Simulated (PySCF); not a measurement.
# Timings for C4H11N3Si2: B97-2 and PBE0

C4H11N3Si2 (SMILES C[SiH](C)n1ncc([SiH3])n1) has 20 atoms, and is taken here as neutral and with spin multiplicity 1. An NMR calculation at the PBE0/pcSseg-1 level (222 basis functions) took 40 s in PySCF, on 1 thread of an Arm Neoverse V1. Every run below took under a minute.

Neighbour distances include: Si–N 1.81 Å, Si–C 1.86 to 1.87 Å, N–N 1.32 to 1.33 Å, C–N 1.32 to 1.34 Å. NMR calculations, computed with PySCF 2.14.0 (with in-house routines). Settings: pcSseg-1 (222 functions); density fitting. Each run used 1 thread of an Arm Neoverse V1.

| Method | Mean C shielding (ppm) | Mean H shielding (ppm) | HOMO–LUMO gap (eV) | Wall time | Notes |
| --- | --- | --- | --- | --- | --- |
| B97-2 | 114.1 | 28.58 | 6.92 | 38 s |  |
| PBE0 | 113.3 | 28.37 | 7.18 | 40 s | continuum solvent, tetrahydrofuran |

No cost ratio is given, since the runs differ in settings.

Each time is the wall time of a single run on a shared host, where other jobs can slow it. The results hold for the settings shown, and need not be converged.
